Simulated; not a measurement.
# What HF and r²SCAN cost for GaGeNH5

GaGeNH5 (SMILES [GaH][NH][GeH3]) has 8 atoms, and is taken here as neutral and with spin multiplicity 2. A run at the r²SCAN-D4/def2-SVP level (103 basis functions) needed 3.6 s, on 2 threads of an Intel Xeon Platinum 8488C (Sapphire Rapids). Every run below took under ten seconds.

Neighbour distances include: Ge–N 1.82 Å, Ga–N 1.93 Å, Ge–H 1.49 to 1.51 Å, Ga–H 1.82 Å. Single points, computed with an electronic-structure code. Settings: unrestricted. Each one ran with 2 threads of an Intel Xeon Platinum 8488C (Sapphire Rapids).

| Method | Basis | Energy (hartree) | Wall time | Notes |
| --- | --- | --- | --- | --- |
| r²SCAN-D4 | def2-SVP (103 functions) | −4058.98021 | 3.6 s | no search from other starts |
| HF | STO-3G (46 functions) | −4009.38797 | 8.1 s |  |

No cost ratio is given, since the runs differ in settings.

The r²SCAN-D4/def2-SVP run was launched with `dft run input.yaml --threads 2 --pin off --max-ram 4350MiB --events-out events.jsonl --progress --plain --runs-dir runs`.

Each time is the wall time of a single run on a shared host, where other jobs can slow it. The program was a development build of December 2026, and later builds may differ in speed. Unless noted, its times include a search for a lower state from other starts. Results belong to these settings; their convergence is not shown here.
